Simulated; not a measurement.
# Timings for CH4BBrOSi: wPBEh and PBE0

CH4BBrOSi (SMILES B[SiH](Br)C=O) has 9 atoms, and is taken here as neutral and with spin multiplicity 3, which need not be its ground state. A run at the PBE0/pcseg-2 level (223 basis functions) took 15 s, on 4 threads of an Intel Xeon Platinum 8488C (Sapphire Rapids). Every run below took under a minute.

Neighbour distances include: Si–Br 2.23 Å, Si–C 1.94 Å, B–Si 2.00 Å, C–O 1.20 Å. Single point, computed with an electronic-structure code. Settings: def2-SVPD (160 functions); unrestricted. wPBEh took 14 s on 4 threads of an Intel Xeon Platinum 8488C (Sapphire Rapids). Result: energy −3003.05790 hartree.

Another geometry was used too. Neighbour distances include: Si–Br 2.14 Å, Si–C 1.86 Å, B–Si 1.92 Å, C–O 1.15 Å. The geometry need not be a minimum. Single point, run with an electronic-structure code. Settings: pcseg-2 (223 functions); restricted open-shell; density fitting. PBE0 took 15 s on 4 threads of an Intel Xeon Platinum 8488C (Sapphire Rapids). Result: energy −3003.63247 hartree.

The PBE0/pcseg-2 run was launched with `dft run in.yaml --threads 4 --pin off --events-out ev --progress --plain --max-ram 10444MiB`.

Each time is the wall time of a single run on a host shared with other jobs, which makes it rough. The times of the program are those of a development build of December 2026. Unless noted, its times include a search for a lower state from other starts. The results hold for the settings shown, and need not be converged.
